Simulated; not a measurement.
# Timings for C2H8Be2O2: PBE, CCSD(T) and more

C2H8Be2O2 has 14 atoms, and is taken here as neutral and with spin multiplicity 1. A run at the CCSD(T)/def2-SVP level (114 basis functions) took 9.5 s, on 4 threads of an Arm Neoverse V2, building on an earlier run. Every run below took under a minute.

Neighbour distances include: C–O 1.41 Å, Be–O 1.61 Å, Be–Be 2.29 Å, C–H 1.10 Å. Single points, run with an electronic-structure code. Settings: no search from other starts. Hardware for each run: 4 threads of an Arm Neoverse V2.

| Method | Basis | Energy (hartree) | Correlation energy (hartree) | HOMO–LUMO gap (eV) | Dipole (D) | Wall time | Notes |
| --- | --- | --- | --- | --- | --- | --- | --- |
| LDA | def2-TZVP (210 functions) | −258.92402 | – | 6.18 | – | 0.95 s | started from an earlier run |
| PBE-D4 | def2-TZVP (210 functions) | −260.85878 | – | 6.34 | 0.09 | 2.0 s | started from an earlier run; also forces |
| r²SCAN-D4 | def2-TZVP (210 functions) | −261.05552 | – | 7.20 | – | 2.9 s | started from an earlier run |
| HF | STO-3G (38 functions) | −256.29182 | – | 17.88 | – | 0.10 s |  |
| PBE0-D4 | def2-TZVP (210 functions) | −260.88871 | – | 8.33 | – | 2.4 s | started from an earlier run |
| ωB97M-V | def2-TZVP (210 functions) | −261.08831 | – | 11.42 | – | 7.0 s | started from an earlier run |
| ωB97X-V | def2-TZVP (210 functions) | −261.12448 | – | 12.24 | – | 6.5 s | started from an earlier run |
| MP2 | def2-TZVP (210 functions) | −260.60418 | −0.96468 | – | – | 1.8 s | 4 frozen orbitals; started from an earlier run |
| CCSD(T) | def2-SVP (114 functions) | −260.14425 | −0.80524 | – | – | 9.5 s | 4 frozen orbitals; started from an earlier run |

No ratio to PBE-D4/def2-TZVP is drawn for the higher levels, since the runs differ in settings.

Another geometry was used too. Neighbour distances include: C–O 1.39 Å, Be–O 1.57 to 1.58 Å, Be–Be 2.20 Å, C–H 1.09 to 1.10 Å. Single points, computed with an electronic-structure code. Hardware for each run: 1 thread of an Intel Xeon at 2.7 GHz.

| Method | Basis | Energy (hartree) | Correlation energy (hartree) | HOMO–LUMO gap (eV) | Dipole (D) | Wall time | Notes |
| --- | --- | --- | --- | --- | --- | --- | --- |
| PBE | 6-31G (70 functions) | −260.68906 | – | 6.76 | 0.24 | 12 s | also forces |
| RPA@RPBE | 6-31++G** (162 functions) | −260.88107 | −1.23488 | – | – | 18 s | 6 frozen orbitals; scalar-relativistic |

No cost ratio is given, since the runs differ in settings.

The CCSD(T)/def2-SVP run was launched with `dft run in.yaml --threads 4 --pin off --events-out ev --progress --plain --max-ram 4787MiB`.

Times are wall-clock times, each measured once on a host shared with other jobs, which makes it rough. The program was a development build of December 2026, and later builds may differ in speed. Unless noted, its times include a search for a lower state from other starts. The results hold for the settings shown, and need not be converged.
